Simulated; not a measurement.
# The cost of calculations on C5H5NSSe

C5H5NSSe has 13 atoms, and is taken here as neutral and with spin multiplicity 1. A run at the r²SCAN-D4/def2-SVP level (159 basis functions) took 17 s, on 4 threads of an Arm Neoverse V2. Every run below took under a minute.

Neighbour distances: C–S 1.65 Å, C–N 1.28 to 1.49 Å, C–C 1.36 to 1.54 Å, C–H 1.07 to 1.09 Å. No bond of normal length joins C5H5NS and Se, which come within 12.75 Å. Single points, computed with an electronic-structure code. Each one ran with 4 threads of an Arm Neoverse V2.

| Method | Basis | Energy (hartree) | Wall time | Notes |
| --- | --- | --- | --- | --- |
| r²SCAN-D4 | def2-SVP (159 functions) | −3046.97520 | 17 s | no search from other starts |
| HF | STO-3G (62 functions) | −3010.07781 | 3.6 s |  |

No ratio is drawn from the two times, since the runs differ in settings.

The r²SCAN-D4/def2-SVP run was launched with `dft run input.yaml --threads 4 --pin off --max-ram 7830MiB --events-out events.jsonl --progress --plain --runs-dir runs`.

Times are wall-clock times, each measured once on a shared host, where other jobs can slow it. The program was a development build of December 2026, and later builds may differ in speed. Unless noted, its times include a search for a lower state from other starts. Results belong to these settings; their convergence is not shown here.
